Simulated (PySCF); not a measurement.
# Timings for C6H5O2: X3LYP and PBE0

C6H5O2 (SMILES [O-]c1ccccc1O) has 13 atoms, and is taken here with a charge of −1 and with spin multiplicity 1. An NMR calculation at the PBE0/pcSseg-1 level (161 basis functions) finished in 28 s in PySCF, on 1 thread of an Arm Neoverse N1.

Neighbour distances: C–O 1.28 to 1.38 Å, C–C 1.37 to 1.44 Å, O–H 1.00 Å, C–H 1.08 to 1.09 Å. NMR calculations with field gradients, run with PySCF 2.14.0 (with in-house routines). Settings: density fitting. Each run used 1 thread of an Arm Neoverse N1.

| Method | Basis | Mean C shielding (ppm) | Mean H shielding (ppm) | HOMO–LUMO gap (eV) | Wall time | Notes |
| --- | --- | --- | --- | --- | --- | --- |
| PBE0 | pcSseg-1 (161 functions) | 59.0 | 25.10 | 5.40 | 28 s |  |
| X3LYP | def2-SVPD (206 functions) | 69.9 | 25.15 | 4.67 | 43 s | also a triplet excitation |

No cost ratio is given, since the runs differ in settings.

Times are wall-clock times, each measured once on a host shared with other jobs, which makes it rough. Results belong to these settings; their convergence is not shown here.
